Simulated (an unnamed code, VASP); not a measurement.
# ZnSnSb2: PBEsol and r²SCAN

The system is a crystal of composition ZnSnSb2. A relaxation of cell and atoms at the r²SCAN+rVV10 level (8 atoms, 6×4×4 k mesh) took 5.4 min in the unnamed code, on 4 threads of an Intel Xeon at 2.5 GHz (Skylake/Cascade Lake).

Starting cell: 8 atoms, space group Pmc2_1, edges of 4.462, 7.617 and 7.292 Å, angles of 90°, 30.98 Å³ per atom. Relaxation of cell and atoms, run with the unnamed code. Further output: fields on a grid. Settings: plane waves to 500 eV with PAW; a 6×4×4 k mesh; no spin polarisation. r²SCAN+rVV10 took 5.4 min on 4 threads of an Intel Xeon at 2.5 GHz (Skylake/Cascade Lake). Result: relaxed volume 31.03 Å³/atom, gap 0.12 eV.

The cell is the same as at the start above. Single point with forces, stress and fields on a grid, run with VASP 6.6.1. Settings: plane waves to 500 eV with PAW (Sb, Sn_d, Zn); a 6×4×4 k mesh; no spin polarisation; PBEsol with 1 MPI rank on an Intel Xeon. Result: no gap, pressure 0.1 GPa, largest force 0.010 eV/Å.

The r²SCAN+rVV10 run was launched with `dft run input.yaml --threads 4 --pin off --max-ram 4608MiB --backend cpu --events-out ev --progress --plain --runs-dir out`.

Each time is the wall time of a single run on a host shared with other jobs, which makes it rough. The times of the unnamed code are those of a development build of December 2026. Gaps are read on the k mesh, which can miss the band edges. The results hold for the settings shown, and need not be converged.
